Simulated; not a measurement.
In17Ga15As32: results and run times by method

The system is a periodic cell of composition In17Ga15As32. A run at the HSE06 level (64 atoms, 1×1×1 k mesh) took 59 s, on one NVIDIA GB300 GPU and 8 threads of an Arm Neoverse V2. Every run below took under five minutes.

Cell: 64 atoms, space group P1, edges of 11.768 Å, angles of 90°, 25.46 Å³ per atom. Single points with forces, populations and analysis of states, computed with an electronic-structure code. Settings: a 1×1×1 k mesh; no spin polarisation. Hardware for each run: one NVIDIA GB300 GPU and 8 threads of an Arm Neoverse V2.

Method  Basis        Gap (eV)  Largest force (eV/Å)  Wall time
PBE     PAW, 420 eV  none      0.101                 3.9 s
r²SCAN  PAW, 500 eV  0.40      0.087                 6.2 s
HSE06   PAW, 420 eV  0.80      0.119                 59 s

No ratio to PBE is drawn for r²SCAN or HSE06, because of different settings or a GPU on a shared host. HSE06 gives a gap of 0.80 eV where PBE gives none.

The HSE06 run was launched with:
    dft run in.yaml --threads 8 --pin off --max-ram 118750MiB --runs-dir r --events-out ev --progress --plain --backend cuda --devices 0,

Each time is the wall time of a single run on a host shared with other jobs, which makes it rough. Other jobs may have used the GPU too. The program was a development build of December 2026, and later builds may differ in speed. Gaps are read on the k mesh, which can miss the band edges. The 1×1×1 mesh is coarse, and a denser one would cost more. Results belong to these settings; their convergence is not shown here.
